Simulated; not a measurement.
# What PBEsol and r²SCAN cost for BrF3

The system is a crystal of composition BrF3. A relaxation of cell and atoms at the r²SCAN+rVV10 level (8 atoms, 6×6×6 k mesh) took 2.4 min, on 2 threads of an AMD EPYC 7R13 (Zen 3).

Starting cell: 8 atoms, space group P6_3/m, edges of 6.102, 6.102 and 5.197 Å, angles of 90°, 90° and 120°, 20.94 Å³ per atom. Relaxation of cell and atoms, run with an electronic-structure code. Settings: plane waves to 500 eV with PAW; a 6×6×6 k mesh; no spin polarisation. r²SCAN+rVV10 took 2.4 min on 2 threads of an AMD EPYC 7R13 (Zen 3). Result: relaxed volume 16.22 Å³/atom, gap 2.48 eV.

Starting cell: 16 atoms, space group P1, edges of 6.281, 6.156 and 10.447 Å, angles of 89.4°, 90.4° and 121.9°, 21.43 Å³ per atom. Relaxation of cell and atoms, computed with an electronic-structure code. Settings: plane waves to 420 eV with PAW; a 6×6×2 k mesh; no spin polarisation. PBEsol took 14 min on one NVIDIA H100 GPU and 2 threads of an AMD EPYC 7R13 (Zen 3). Result: relaxed volume 24.27 Å³/atom, gap 2.12 eV.

The r²SCAN+rVV10 run was launched with `dft run input.yaml --threads 2 --pin off --max-ram 29491MiB --backend cpu --events-out ev --progress --plain --runs-dir out`.

Times are wall-clock times, each measured once on a host shared with other jobs, which makes it rough. Other jobs may have used the GPU too. The times of the program are those of a development build of December 2026. Gaps are read on the k mesh, which can miss the band edges. The results hold for the settings shown, and need not be converged.
